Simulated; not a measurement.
# C5H15AlSe at 3 levels of theory: results, times and hardware

C5H15AlSe has 22 atoms, and is taken here as neutral and with spin multiplicity 3, which need not be its ground state. A run at the PBE0-D4/def2-TZVP level (330 basis functions) needed 17 s, on one NVIDIA H100 GPU and 2 threads of an AMD EPYC 7R13 (Zen 3). Every run below took under a minute.

Neighbour distances: Al–Se 2.65 Å, C–Se 1.96 Å, Al–C 1.99 to 2.00 Å, C–H 1.11 Å. Single points, run with an electronic-structure code. Settings: def2-TZVP (330 functions); unrestricted; no search from other starts. Each one ran with one NVIDIA H100 GPU and 2 threads of an AMD EPYC 7R13 (Zen 3).

| Method | Energy (hartree) | Wall time | Notes |
| --- | --- | --- | --- |
| PBE-D4 | −2842.70437 | 16 s | started from an earlier run |
| r²SCAN-D4 | −2843.31405 | 15 s | started from an earlier run |
| PBE0-D4 | −2842.83488 | 17 s |  |

No ratio to PBE-D4 is drawn for r²SCAN-D4 or PBE0-D4, because of different settings or a start from an earlier run. A busy host probably lengthened the runs of PBE-D4, r²SCAN-D4 and PBE0-D4.

The PBE0-D4 run was launched with `dft run in.yaml --threads 2 --pin off --events-out ev --progress --plain --max-ram 32768MiB --backend cuda --devices 0, --max-vram 18GiB`.

Times are wall-clock times, each measured once on a host shared with other jobs, which makes it rough. Other jobs may have used the GPU too. The program was a development build of December 2026, and later builds may differ in speed. Results belong to these settings; their convergence is not shown here.
